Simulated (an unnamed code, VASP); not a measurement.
# LuAs2N3: PBEsol and r²SCAN

The system is a crystal of composition LuAs2N3. A relaxation of cell and atoms at the r²SCAN+rVV10 level (6 atoms, 12×12×4 k mesh) took 2.2 min in the unnamed code, on 2 threads of an Arm Neoverse V2.

Starting cell: 6 atoms, space group P3m1, edges of 3.720, 3.720 and 7.010 Å, angles of 90°, 90° and 120°, 14.00 Å³ per atom. Relaxation of cell and atoms, computed with the unnamed code. Settings: plane waves to 500 eV with PAW; a 12×12×4 k mesh; no spin polarisation. r²SCAN+rVV10 took 2.2 min on 2 threads of an Arm Neoverse V2. Result: relaxed volume 14.08 Å³/atom, gap 0.60 eV.

The cell is the same as at the start above. Single point with forces and stress, computed with VASP 6.6.1. Settings: plane waves to 600 eV with PAW (As, Lu, N); a 9×9×4 k mesh; no spin polarisation; PBEsol. Result: gap 0.45 eV, pressure 0.6 GPa, largest force 0.145 eV/Å.

The r²SCAN+rVV10 run was launched with `dft run input.yaml --threads 2 --pin off --max-ram 2211MiB --backend cpu --events-out ev --progress --plain --runs-dir out`.

Each time is the wall time of a single run on a shared host, where other jobs can slow it. The unnamed code was a development build of December 2026, and later builds may differ in speed. Gaps are read on the k mesh, which can miss the band edges. The results hold for the settings shown, and need not be converged.
